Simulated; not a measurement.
# The cost of calculations on CdGa15As15

The system is a supercell of composition CdGa15As15. A run at the HSE06 level (31 atoms, 1×1×1 shifted k mesh) took 20 s, on one NVIDIA H100 GPU and 2 threads of an AMD EPYC 7R13 (Zen 3), building on an earlier run.

Cell: 31 atoms, edges of 9.812 Å, angles of 109.5°, 23.46 Å³ per atom. Single points with forces, computed with an electronic-structure code. Settings: a 1×1×1 shifted k mesh; no spin polarisation. Each one ran with one NVIDIA H100 GPU and 2 threads of an AMD EPYC 7R13 (Zen 3).

| Method | Basis | Gap (eV) | Largest force (eV/Å) | Wall time | Notes |
| --- | --- | --- | --- | --- | --- |
| LDA | PAW (an earlier set), 420 eV | 1.26 | 0.196 | 2.0 s |  |
| PBE | PAW (an earlier set), 550 eV | 1.31 | 0.022 | 3.0 s |  |
| r²SCAN | PAW (an earlier set), 500 eV | 1.48 | 0.224 | 2.3 s |  |
| HSE06 | PAW (an earlier set), 420 eV | – | 0.255 | 20 s | started from an earlier run; also populations and analysis of states |

No ratio to PBE is drawn for r²SCAN or HSE06, since the runs differ in settings. At one k point in this cell, the results of HSE06 may be off.

Each time is the wall time of a single run on a shared host, where other jobs can slow it. Other jobs may have used the GPU too. The times of the program are those of a development build of December 2026. Gaps lie between the cell's highest filled and lowest empty level on the k mesh. The 1×1×1 mesh is coarse, and a denser one would cost more. Results belong to these settings; their convergence is not shown here.
